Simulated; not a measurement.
# Ga3Bi2Sb: results and run times by method

The system is a crystal of composition Ga3Bi2Sb. A run at the r²SCAN level (6 atoms, 6×6×2 k mesh) needed 16 s, on 2 threads of an Arm Neoverse V2. Every run below took under a minute.

Cell: 6 atoms, space group P3m1, edges of 4.444, 4.444 and 10.866 Å, angles of 90°, 90° and 120°, 30.98 Å³ per atom. Single points with forces, stress and bands on a path, run with an electronic-structure code. Settings: a 6×6×2 k mesh; no spin polarisation. Each run used 2 threads of an Arm Neoverse V2.

| Method | Basis | Gap (eV) | Pressure (GPa) | Largest force (eV/Å) | Wall time |
| --- | --- | --- | --- | --- | --- |
| PBE | PAW, 420 eV | none | 1.9 | 0.051 | 7.4 s |
| r²SCAN | PAW, 500 eV | none | 0.0 | 0.002 | 16 s |

No cost ratio is given, since the runs differ in settings.

The r²SCAN run was launched with `dft run input.yaml --threads 2 --pin off --max-ram 3686MiB --backend cpu --events-out ev --progress --plain --runs-dir out`.

Each time is the wall time of a single run on a shared host, where other jobs can slow it. The program was a development build of December 2026, and later builds may differ in speed. The results hold for the settings shown, and need not be converged.
